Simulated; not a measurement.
The cost of calculations on C2HLiN

C2HLiN (SMILES [Li][C]1=[N+]=C1) has 5 atoms, and is taken here with a charge of +1 and with spin multiplicity 3, which need not be its ground state. A run at the PBE0/def2-TZVPD level (137 basis functions) took 25 s, on 1 thread of an AMD EPYC (Zen 3). Every run below took under a minute.

Neighbour distances: C–N 1.30 to 1.37 Å, C–C 1.37 Å, Li–C 2.09 Å, C–H 1.09 Å. Single point, run with an electronic-structure code. Settings: def2-TZVPD (137 functions); unrestricted. PBE0 took 25 s on 1 thread of an AMD EPYC (Zen 3). Result: energy −138.49156 hartree.

Another geometry was used too. Neighbour distances: C–N 1.30 to 1.36 Å, C–C 1.39 Å, Li–C 2.05 Å, C–H 1.07 Å. Single point, computed with an electronic-structure code. Settings: def2-SVP (56 functions); unrestricted; no search from other starts. r²SCAN-D4 took 2.0 s on 1 thread of an Intel Xeon 6975P-C (Granite Rapids). Result: energy −138.43314 hartree.

The PBE0/def2-TZVPD run was launched with:
    dft run input.yaml --threads 1 --pin off --max-ram 2610MiB --events-out events.jsonl --progress --plain --runs-dir runs

Each time is the wall time of a single run on a shared host, where other jobs can slow it. The program was a development build of December 2026, and later builds may differ in speed. Unless noted, its times include a search for a lower state from other starts. Results belong to these settings; their convergence is not shown here.
